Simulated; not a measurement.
# C3H8AlN: results and run times by method

C3H8AlN has 13 atoms, and is taken here as neutral and with spin multiplicity 1. A run at the CCSD(T)/def2-TZVPP level (278 basis functions) took 3.1 min, on 4 threads of an Arm Neoverse V2.

Neighbour distances include: Al–N 1.77 Å, Al–C 1.96 to 2.36 Å, C–N 1.43 to 1.47 Å, C–C 1.55 Å. Single points, computed with an electronic-structure code. Each run used 4 threads of an Arm Neoverse V2.

| Method | Basis | Energy (hartree) | Correlation energy (hartree) | HOMO–LUMO gap (eV) | Dipole (D) | Wall time | Notes |
| --- | --- | --- | --- | --- | --- | --- | --- |
| PBE-D4 | def2-TZVPP (278 functions) | −416.01940 | – | 3.80 | 0.33 | 2.8 s | also forces |
| r²SCAN-D4 | def2-TZVPP (278 functions) | −416.25058 | – | 4.30 | 0.23 | 6.0 s | also forces |
| PBE0-D4 | def2-TZVPP (278 functions) | −416.06428 | – | 5.71 | – | 3.1 s |  |
| ωB97M-V | def2-TZVPP (278 functions) | −416.27653 | – | 9.51 | 0.08 | 12 s | also forces |
| ωB97X-V | def2-TZVPP (278 functions) | −416.29158 | – | 9.87 | – | 8.0 s |  |
| B2PLYP | def2-TZVPP (278 functions) | −416.10687 | – | – | – | 6.0 s | 9 frozen orbitals |
| MP2 | def2-QZVPP (538 functions) | −415.56282 | −0.85862 | – | – | 28 s | 9 frozen orbitals |
| CCSD(T) | def2-TZVPP (278 functions) | −415.57418 | −0.88529 | – | – | 3.1 min | 9 frozen orbitals |

With matching settings and hardware, r²SCAN-D4/def2-TZVPP took about 2.2 times as long as PBE-D4/def2-TZVPP, and ωB97M-V/def2-TZVPP about 4.4 times. No ratio to PBE-D4/def2-TZVPP is drawn for the other higher levels, since the runs differ in settings.

The CCSD(T)/def2-TZVPP run was launched with `dft run in.yaml --threads 4 --pin off --events-out ev --progress --plain --max-ram 10444MiB`.

Each time is the wall time of a single run on a host shared with other jobs, which makes it rough. The times of the program are those of a development build of December 2026. Unless noted, its times include a search for a lower state from other starts. Results belong to these settings; their convergence is not shown here.
